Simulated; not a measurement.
How long does PBE0 take for Mg2H2Br2?

Mg2H2Br2 has 6 atoms, and is taken here with a charge of +1 and with spin multiplicity 2. A run at the PBE0-D4/def2-TZVP level (172 basis functions) took 6.0 s, on 4 threads of an Arm Neoverse V2, building on an earlier run.

Neighbour distances: Mg–Br 2.58 Å, Mg–Mg 3.50 Å, Mg–H 1.70 Å. Single points, computed with an electronic-structure code. Settings: def2-TZVP (172 functions); unrestricted; no search from other starts; started from an earlier run. Each one ran with 4 threads of an Arm Neoverse V2.

Method     Energy (hartree)  Wall time
PBE-D4     −5548.47465       3.8 s
r²SCAN-D4  −5549.41943       11 s
PBE0-D4    −5548.68187       6.0 s

No ratio to PBE-D4 is drawn for r²SCAN-D4 or PBE0-D4, because of a start from an earlier run.

The PBE0-D4 run was launched with:
    dft run in.yaml --threads 4 --pin off --events-out ev --progress --plain --max-ram 3916MiB

Each time is the wall time of a single run on a shared host, where other jobs can slow it. The program was a development build of December 2026, and later builds may differ in speed. Results belong to these settings; their convergence is not shown here.
